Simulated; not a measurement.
# How long does r²SCAN take for CaZrMo2B3?

The system is a periodic cell of composition CaZrMo2B3. A run at the r²SCAN level (7 atoms, 8×8×6 k mesh) finished in 81 s, on 1 thread of an AMD EPYC 7R43 (Zen 3). Every run below took under five minutes.

Starting cell: 7 atoms, space group P1, edges of 4.378, 5.130 and 5.232 Å, angles of 67.9°, 81° and 66.8°, 14.29 Å³ per atom. Relaxation of cell and atoms, run with an electronic-structure code. Settings: plane waves to 420 eV with PAW; a 4×4×4 k mesh; no spin polarisation. PBE took 2.6 min on 1 thread of an AMD EPYC 7R43 (Zen 3). Result: relaxed volume 13.53 Å³/atom, no gap.

Another cell: 7 atoms, space group Cm, edges of 4.519, 4.519 and 5.922 Å, angles of 116.2°, 116.2° and 67.2°, 13.50 Å³ per atom. Single point with forces and stress, run with an electronic-structure code. Settings: plane waves to 500 eV with PAW; an 8×8×6 k mesh; no spin polarisation. r²SCAN took 81 s on 1 thread of an AMD EPYC 7R43 (Zen 3). Result: no gap, pressure −1.0 GPa, largest force 0.078 eV/Å.

The r²SCAN run was launched with `dft run input.yaml --threads 1 --pin off --max-ram 2560MiB --backend cpu --events-out ev --progress --plain --runs-dir out`.

Each time is the wall time of a single run on a shared host, where other jobs can slow it. The times of the program are those of a development build of December 2026. The results hold for the settings shown, and need not be converged.
